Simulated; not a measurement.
What PBE and CCSD(T) cost for C3H9InOS

C3H9InOS (SMILES C[CH](C)[In]([OH])[SH]) has 15 atoms, and is taken here as neutral and with spin multiplicity 1. A run at the CCSD(T)/def2-TZVPP level (342 basis functions) took 21 s, on one NVIDIA H100 GPU and 2 threads of an AMD EPYC 7R13 (Zen 3). Every run below took under a minute.

Neighbour distances include: In–S 2.38 Å, In–O 2.00 Å, In–C 2.17 Å, C–C 1.52 Å. Single points, run with an electronic-structure code. Settings: core potential. Hardware for each run: one NVIDIA H100 GPU and 2 threads of an AMD EPYC 7R13 (Zen 3).

Method     Basis                       Energy (hartree)  Correlation energy (hartree)  HOMO–LUMO gap (eV)  Dipole (D)  Wall time  Notes
PBE-D4     def2-TZVPP (342 functions)  −783.02312        –                             4.19                3.36        11 s       also forces
r²SCAN-D4  def2-TZVPP (342 functions)  −783.36734        –                             4.73                3.48        10 s       also forces
B3LYP-D4   def2-TZVPP (342 functions)  −783.54310        –                             5.72                3.48        9.0 s      also forces
PBE0-D4    def2-TZVPP (342 functions)  −783.07324        –                             6.28                –           11 s
ωB97X-V    def2-TZVPP (342 functions)  −783.29141        –                             10.43               –           7.5 s
B2PLYP     def2-TZVPP (342 functions)  −782.92610        –                             –                   –           8.5 s      13 frozen orbitals
MP2        def2-QZVPP (650 functions)  −782.10967        −1.50425                      –                   –           12 s       13 frozen orbitals
CCSD(T)    def2-TZVPP (342 functions)  −781.92293        −1.33954                      –                   –           21 s       13 frozen orbitals

No ratio to PBE-D4/def2-TZVPP is drawn for the higher levels, because of different settings or a GPU on a shared host.

The CCSD(T)/def2-TZVPP run was launched with:
    dft run in.yaml --threads 2 --pin off --events-out ev --progress --plain --max-ram 32768MiB --backend cuda --devices 0, --max-vram 18GiB

Each time is the wall time of a single run on a shared host, where other jobs can slow it. Other jobs may have used the GPU too. The program was a development build of December 2026, and later builds may differ in speed. Unless noted, its times include a search for a lower state from other starts. Results belong to these settings; their convergence is not shown here.
